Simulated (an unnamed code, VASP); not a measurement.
# What r²SCAN cost for SnGe2O3

The system is a crystal of composition SnGe2O3. A relaxation of cell and atoms at the r²SCAN+rVV10 level (6 atoms, 6×6×8 k mesh) finished in 2.3 min in the unnamed code, on 2 threads of an Arm Neoverse V1.

Starting cell: 6 atoms, space group Cmmm, edges of 6.690, 6.690 and 2.966 Å, angles of 90°, 90° and 143.3°, 13.22 Å³ per atom. Relaxation of cell and atoms, computed with the unnamed code. Settings: plane waves to 500 eV with PAW; a 6×6×8 k mesh; no spin polarisation. r²SCAN+rVV10 took 2.3 min on 2 threads of an Arm Neoverse V1. Result: relaxed volume 12.98 Å³/atom, no gap.

The cell is the same as at the start above. Single point with forces and stress, run with VASP 6.6.1. Settings: plane waves to 600 eV with PAW (Ge_d, O, Sn_d); a 6×6×6 k mesh; no spin polarisation; PBEsol. Result: no gap, pressure 0.0 GPa, largest force 0.014 eV/Å.

The r²SCAN+rVV10 run was launched with `dft run input.yaml --threads 2 --pin off --max-ram 2211MiB --backend cpu --events-out ev --progress --plain --runs-dir out`.

Times are wall-clock times, each measured once on a host shared with other jobs, which makes it rough. The times of the unnamed code are those of a development build of December 2026. Results belong to these settings; their convergence is not shown here.
